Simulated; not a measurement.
# Li3SbS4: results and run times by method

The system is a crystal of composition Li3SbS4. A run at the r²SCAN level (16 atoms, 4×4×4 k mesh) needed 95 s, on 1 thread of an Intel Xeon Platinum 8488C (Sapphire Rapids). Every run below took under five minutes.

Cell: 16 atoms, space group Cc, edges of 7.391, 7.391 and 6.920 Å, angles of 90.2°, 90.2° and 65.6°, 21.51 Å³ per atom. Single points with forces, stress, populations and field gradients, computed with an electronic-structure code. Settings: a 4×4×4 k mesh; no spin polarisation. Each one ran with 1 thread of an Intel Xeon Platinum 8488C (Sapphire Rapids).
- PBE (plane waves to 420 eV with PAW): 47 s; gap 1.53 eV, pressure −0.1 GPa, largest force 0.095 eV/Å
- r²SCAN (plane waves to 500 eV with PAW): 95 s; gap 1.79 eV, pressure −1.1 GPa, largest force 0.386 eV/Å

No ratio is drawn from the two times, since the runs differ in settings.

The r²SCAN run was launched with `dft run input.yaml --threads 1 --pin off --max-ram 3072MiB --backend cpu --events-out ev --progress --plain --runs-dir out`.

Times are wall-clock times, each measured once on a host shared with other jobs, which makes it rough. The program was a development build of December 2026, and later builds may differ in speed. Gaps are read on the k mesh, which can miss the band edges. Results belong to these settings; their convergence is not shown here.
